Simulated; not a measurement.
# BGePH at 12 levels of theory: results, times and hardware

BGePH has 4 atoms, and is taken here as neutral and with spin multiplicity 4, which need not be its ground state. A run at the CCSDT(Q)/cc-pVDZ level (64 basis functions) needed 4.3 min, on 1 thread of an Intel Xeon at 2.5 GHz. Every run below took under five minutes.

Neighbour distances: Ge–P 2.39 Å, B–Ge 2.04 Å, B–P 1.74 Å, Ge–H 1.57 Å. Single points, computed with an electronic-structure code. Each one ran with 1 thread of an Intel Xeon at 2.5 GHz.

| Method | Basis | Energy (hartree) | Correlation energy (hartree) | Wall time | Notes |
| --- | --- | --- | --- | --- | --- |
| PBE | cc-pVDZ (64 functions) | −2443.07146 | – | 20 s | unrestricted |
| r²SCAN | cc-pVDZ (64 functions) | −2443.53421 | – | 39 s | unrestricted |
| HF | cc-pVDZ (64 functions) | −2441.16652 | – | 31 s | unrestricted |
| B3LYP | cc-pVDZ (64 functions) | −2443.63888 | – | 20 s | unrestricted |
| PBE0 | cc-pVDZ (64 functions) | −2443.15598 | – | 14 s | unrestricted |
| ωB97M-V | cc-pVDZ (64 functions) | −2443.42524 | – | 41 s | unrestricted |
| B2PLYP | cc-pVDZ (64 functions) | −2442.99400 | – | 17 s | 20 frozen orbitals; unrestricted |
| MP2 | cc-pVDZ (64 functions) | −2441.40000 | −0.23347 | 20 s | 20 frozen orbitals; unrestricted |
| RPA@PBE | cc-pVDZ (64 functions) | −2441.57173 | −0.44694 | 33 s | 20 frozen orbitals; unrestricted |
| SC-NEVPT2(3,6) | STO-3G (33 functions) | −2430.92571 | – | 20 s | frozen core; restricted open-shell; scalar-relativistic; also forces |
| CCSD(T) | cc-pVDZ (64 functions) | −2441.45268 | −0.28616 | 79 s | 20 frozen orbitals; unrestricted |
| CCSDT(Q) | cc-pVDZ (64 functions) | −2441.45620 | −0.28967 | 4.3 min | 20 frozen orbitals; unrestricted |

No ratio to PBE/cc-pVDZ is drawn for the higher levels, because of different settings or searches for a lower state. CCSDT(Q)/cc-pVDZ lies 3.52 millihartree below CCSD(T)/cc-pVDZ. A busy host probably lengthened the run of HF/cc-pVDZ.

The CCSDT(Q)/cc-pVDZ run was launched with `dft run in.yaml --threads 1 --pin off --events-out ev --progress --plain --max-ram 2393MiB`.

Times are wall-clock times, each measured once on a host shared with other jobs, which makes it rough. The program was a development build of December 2026, and later builds may differ in speed. Unless noted, its times include a search for a lower state from other starts. The results hold for the settings shown, and need not be converged.
